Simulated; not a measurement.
# C2H6BFO2: results and run times by method

C2H6BFO2 has 12 atoms, and is taken here as neutral and with spin multiplicity 1. A run at the CCSD(T)/def2-TZVPP level (270 basis functions) needed 5.7 min, on 4 threads of an Arm Neoverse V2. Every run below took under ten minutes.

Neighbour distances include: C–F 1.30 Å, C–O 1.27 to 1.45 Å, B–O 1.49 Å, B–C 1.61 Å. Single points, computed with an electronic-structure code. Hardware for each run: 4 threads of an Arm Neoverse V2.

| Method | Basis | Energy (hartree) | Correlation energy (hartree) | HOMO–LUMO gap (eV) | Dipole (D) | Wall time | Notes |
| --- | --- | --- | --- | --- | --- | --- | --- |
| LDA | def2-TZVPP (270 functions) | −352.35416 | – | 3.06 | – | 1.4 s |  |
| BLYP-D4 | def2-TZVPP (270 functions) | −355.01655 | – | 3.21 | – | 2.2 s |  |
| B97M-V | def2-TZVPP (270 functions) | −355.00876 | – | 3.86 | – | 10 s |  |
| r²SCAN-D4 | def2-TZVPP (270 functions) | −354.90436 | – | 3.72 | 6.11 | 5.5 s | also forces |
| HSE06-D4 | def2-TZVPP (270 functions) | −354.67965 | – | 4.88 | – | 3.4 s |  |
| PBE0-D4 | def2-TZVPP (270 functions) | −354.69708 | – | 5.67 | – | 3.1 s |  |
| r²SCANh-D4 | def2-TZVPP (270 functions) | −354.88350 | – | 4.64 | – | 5.5 s |  |
| B2PLYP | def2-TZVPP (270 functions) | −354.83051 | – | – | – | 6.5 s | 6 frozen orbitals |
| MP2 | def2-QZVPP (522 functions) | −354.46063 | −1.25574 | – | – | 29 s | 6 frozen orbitals |
| RPA@PBE | def2-TZVPP (270 functions) | −354.96393 | −1.85922 | – | – | 7.5 s | 6 frozen orbitals |
| CCSD(T) | def2-TZVPP (270 functions) | −354.43224 | −1.24367 | – | – | 5.7 min | 6 frozen orbitals |

On like hardware and at like settings, B2PLYP/def2-TZVPP took about 4.8 times as long as LDA/def2-TZVPP, RPA@PBE/def2-TZVPP about 5.6 times and CCSD(T)/def2-TZVPP about 250 times. No ratio to LDA/def2-TZVPP is drawn for r²SCAN-D4/def2-TZVPP or MP2/def2-QZVPP, since the runs differ in settings.

Neighbour distances at the start include: C–F 1.32 Å, C–O 1.30 to 1.45 Å, B–O 1.52 Å, B–C 1.60 Å. Geometry optimisations, run with an electronic-structure code.

| Method | Basis | Energy (hartree) | Dipole (D) | Wall time | Hardware |
| --- | --- | --- | --- | --- | --- |
| r²SCAN-D4 | def2-SVP (114 functions) | −354.47669 | 5.96 | 96 s | 1 thread, Arm Neoverse V2 |
| PBE0-D4 | def2-TZVP (222 functions) | −354.69412 | 6.28 | 45 s | 4 threads, Arm Neoverse V2 |

No cost ratio is given, since the runs differ in hardware and settings.

The CCSD(T)/def2-TZVPP run was launched with `dft run in.yaml --threads 4 --pin off --events-out ev --progress --plain --max-ram 10444MiB`.

Each time is the wall time of a single run on a shared host, where other jobs can slow it. The program was a development build of December 2026, and later builds may differ in speed. Unless noted, its times include a search for a lower state from other starts. The results hold for the settings shown, and need not be converged.
